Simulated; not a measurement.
# GeSiH3O2: results and run times by method

GeSiH3O2 has 7 atoms, and is taken here as neutral and with spin multiplicity 2. A run at the MP2/def2-SVP level (93 basis functions) needed 4.5 s, on 1 thread of an Intel Xeon Platinum 8259CL (Cascade Lake). Every run below took under ten seconds.

Neighbour distances: Ge–O 1.78 to 1.81 Å, Si–O 1.67 Å, Si–H 1.50 Å, O–H 0.97 Å. Single points, run with an electronic-structure code. Settings: def2-SVP (93 functions); unrestricted. Each run used 1 thread of an Intel Xeon Platinum 8259CL (Cascade Lake).
- PBE: 3.3 s; energy −2517.68923 hartree
- r²SCAN: 7.8 s; energy −2518.20541 hartree
- HF: 5.4 s; energy −2515.34071 hartree
- B3LYP: 5.4 s; energy −2518.37696 hartree
- MP2 (16 frozen orbitals): 4.5 s; energy −2516.00463 hartree, correlation energy −0.66392 hartree

No ratio to PBE is drawn for r²SCAN, B3LYP or MP2, because of searches for a lower state.

The MP2 run was launched with `dft run run.yaml --threads 1 --pin off --max-ram 3480MiB --events-out events.jsonl --progress --plain --runs-dir runs`.

Each time is the wall time of a single run on a shared host, where other jobs can slow it. The program was a development build of December 2026, and later builds may differ in speed. Unless noted, its times include a search for a lower state from other starts. The results hold for the settings shown, and need not be converged.
